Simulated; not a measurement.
# What HF and r²SCAN cost for NHSeO

NHSeO (SMILES N=[O+][Se-]) has 4 atoms, and is taken here as neutral and with spin multiplicity 1. A run at the r²SCAN-D4/def2-SVP level (65 basis functions) needed 2.0 s, on 1 thread of an AMD EPYC (Zen 3). Every run below took under ten seconds.

Neighbour distances: Se–O 1.80 Å, N–O 1.26 Å, N–H 1.03 Å. Single points, run with an electronic-structure code. Each one ran with 1 thread of an AMD EPYC (Zen 3).

| Method | Basis | Energy (hartree) | Wall time | Notes |
| --- | --- | --- | --- | --- |
| r²SCAN-D4 | def2-SVP (65 functions) | −2531.51980 | 2.0 s | no search from other starts |
| HF | STO-3G (29 functions) | −2501.54934 | 0.45 s |  |

No cost ratio is given, since the runs differ in settings.

The r²SCAN-D4/def2-SVP run was launched with `dft run input.yaml --threads 1 --pin off --max-ram 2610MiB --events-out events.jsonl --progress --plain --runs-dir runs`.

Times are wall-clock times, each measured once on a host shared with other jobs, which makes it rough. The times of the program are those of a development build of December 2026. Unless noted, its times include a search for a lower state from other starts. The results hold for the settings shown, and need not be converged.
